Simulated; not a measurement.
# C10H8Br2Ru: results and run times by method

C10H8Br2Ru has 21 atoms, and is taken here as neutral and with spin multiplicity 1. A run at the MP2/def2-SVP level (275 basis functions) took 18 s, on 4 threads of an Intel Xeon Platinum 8488C (Sapphire Rapids), building on an earlier run. Every run below took under a minute.

Neighbour distances: Ru–C 2.15 to 2.18 Å, C–Br 1.89 Å, C–C 1.43 to 1.44 Å, C–H 1.09 Å. Single points, computed with an electronic-structure code. Settings: no search from other starts; core potential; started from an earlier run. Each run used 4 threads of an Intel Xeon Platinum 8488C (Sapphire Rapids).
- PBE-D4 (def2-SVP, 275 functions): 7.0 s; energy −5627.04443 hartree, HOMO–LUMO gap 3.96 eV
- r²SCAN-D4 (def2-TZVP, 494 functions; also forces): 26 s; energy −5629.10769 hartree, HOMO–LUMO gap 4.30 eV, dipole 2.01 D
- PBE0-D4 (def2-SVP, 275 functions): 13 s; energy −5627.20997 hartree, HOMO–LUMO gap 6.28 eV
- MP2 (def2-SVP, 275 functions; 28 frozen orbitals): 18 s; energy −5623.61822 hartree, correlation energy −2.29175 hartree

No ratio to PBE-D4/def2-SVP is drawn for r²SCAN-D4/def2-TZVP, PBE0-D4/def2-SVP or MP2/def2-SVP, because of different settings or a start from an earlier run.

The MP2/def2-SVP run was launched with `dft run in.yaml --threads 4 --pin off --events-out ev --progress --plain --max-ram 6963MiB`.

Each time is the wall time of a single run on a shared host, where other jobs can slow it. The program was a development build of December 2026, and later builds may differ in speed. Results belong to these settings; their convergence is not shown here.
